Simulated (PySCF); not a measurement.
# The cost of calculations on C6H13F

C6H13F (SMILES CCCCCCF) has 20 atoms, and is taken here as neutral and with spin multiplicity 1. A run at the PBE0/def2-SVP level (163 basis functions) needed 10 s in PySCF, on 1 thread of an Intel Xeon Platinum 8488C (Sapphire Rapids). Every run below took under a minute.

Neighbour distances: C–F 1.38 Å, C–C 1.52 to 1.53 Å, C–H 1.09 to 1.10 Å. NMR calculation, computed with PySCF 2.14.0 (with in-house routines). Settings: pcSseg-1 (184 functions); density fitting; continuum solvent, benzene. mPW1PW91 took 26 s on 1 thread of an Intel Xeon Platinum 8488C (Sapphire Rapids). Result: mean C shielding 146.8 ppm, mean H shielding 29.95 ppm, HOMO–LUMO gap 10.30 eV.

The geometry is the same as above. Single point, computed with PySCF 2.14.0 (with in-house routines). Settings: def2-SVP (163 functions); density fitting; continuum solvent, benzene. PBE0 took 10 s on 1 thread of an Intel Xeon Platinum 8488C (Sapphire Rapids). Result: energy −335.67861 hartree, HOMO–LUMO gap 10.47 eV, dipole 2.06 D.

Times are wall-clock times, each measured once on a host shared with other jobs, which makes it rough. Results belong to these settings; their convergence is not shown here.
